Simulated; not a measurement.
How long does r²SCAN take for C2H6AlCl?

C2H6AlCl (SMILES [CH2]1C[Cl+][AlH2-]1) has 10 atoms, and is taken here as neutral and with spin multiplicity 1. A run at the r²SCAN-D4/def2-SVP level (94 basis functions) needed 1.9 s, on 2 threads of an Arm Neoverse V1. Every run below took under ten seconds.

Neighbour distances include: Al–Cl 2.29 Å, C–Cl 1.82 Å, Al–C 2.05 Å, C–C 1.52 Å. Single points, computed with an electronic-structure code. Each one ran with 2 threads of an Arm Neoverse V1.

Method     Basis                    Energy (hartree)  Wall time  Notes
r²SCAN-D4  def2-SVP (94 functions)  −782.04446        1.9 s      no search from other starts
HF         STO-3G (34 functions)    −771.90303        0.14 s

No ratio is drawn from the two times, since the runs differ in settings.

The r²SCAN-D4/def2-SVP run was launched with:
    dft run input.yaml --threads 2 --pin off --max-ram 4350MiB --events-out events.jsonl --progress --plain --runs-dir runs

Each time is the wall time of a single run on a host shared with other jobs, which makes it rough. The program was a development build of December 2026, and later builds may differ in speed. Unless noted, its times include a search for a lower state from other starts. The results hold for the settings shown, and need not be converged.
